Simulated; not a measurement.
# Timings for NiAl3: PBE and r²SCAN

The system is a crystal of composition NiAl3. A run at the r²SCAN level (4 atoms, 12×12×12 k mesh) finished in 9.6 s, on 1 thread of an Intel Xeon Platinum 8488C (Sapphire Rapids).

Cell: 4 atoms, space group Fm-3m, edges of 4.324 Å, angles of 60°, 14.29 Å³ per atom. Single points with forces and stress, computed with an electronic-structure code. Settings: a 12×12×12 k mesh. Each run used 1 thread of an Intel Xeon Platinum 8488C (Sapphire Rapids).
- PBE (plane waves to 420 eV with PAW; spin-polarised; also populations): 14 s; no gap, pressure 0.0 GPa
- r²SCAN (plane waves to 500 eV with PAW; no spin polarisation): 9.6 s; no gap, pressure −3.9 GPa

No cost ratio is given, since the runs differ in settings.

Starting cell: 4 atoms, space group Fm-3m, edges of 4.422 Å, angles of 60°, 15.28 Å³ per atom. Relaxation of cell and atoms, computed with an electronic-structure code. Settings: plane waves to 500 eV with PAW; a 6×6×6 k mesh; no spin polarisation. r²SCAN took 16 s on 1 thread of an Arm Neoverse V2. Result: relaxed volume 13.81 Å³/atom, no gap.

The r²SCAN (single point) run was launched with `dft run input.yaml --threads 1 --pin off --max-ram 2560MiB --backend cpu --events-out ev --progress --plain --runs-dir out`.

Times are wall-clock times, each measured once on a shared host, where other jobs can slow it. The times of the program are those of a development build of December 2026. Some runs may not have reached the lowest state. The results hold for the settings shown, and need not be converged.
